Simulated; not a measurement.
# What PBE and B2PLYP cost for C3K

C3K has 4 atoms, and is taken here as neutral and with spin multiplicity 2. A geometry optimisation at the B2PLYP/def2-TZVPP level (126 basis functions) finished in 2.5 min, on 2 threads of an AMD EPYC 7R43 (Zen 3).

Neighbour distances at the start: K–C 2.71 to 2.87 Å, C–C 1.30 Å. Geometry optimisations, computed with an electronic-structure code. Settings: def2-TZVPP (126 functions); unrestricted. Hardware for each run: 2 threads of an AMD EPYC 7R43 (Zen 3).

| Method | Energy (hartree) | Dipole (D) | Wall time | Notes |
| --- | --- | --- | --- | --- |
| PBE-D4 | −713.71641 | 9.38 | 53 s |  |
| r²SCAN-D4 | −713.97845 | 9.61 | 95 s |  |
| B3LYP-D4 | −714.10344 | 9.71 | 72 s |  |
| B2PLYP | −713.83515 | – | 2.5 min | 8 frozen orbitals |

No ratio to PBE-D4 is drawn for r²SCAN-D4, B3LYP-D4 or B2PLYP, because of possibly different numbers of steps.

The B2PLYP run was launched with `dft run input.yaml --threads 2 --pin off --max-ram 5120MiB --backend cpu --events-out ev --progress --plain --runs-dir out`.

Times are wall-clock times, each measured once on a host shared with other jobs, which makes it rough. The program was a development build of December 2026, and later builds may differ in speed. Unless noted, its times include a search for a lower state from other starts. Results belong to these settings; their convergence is not shown here.
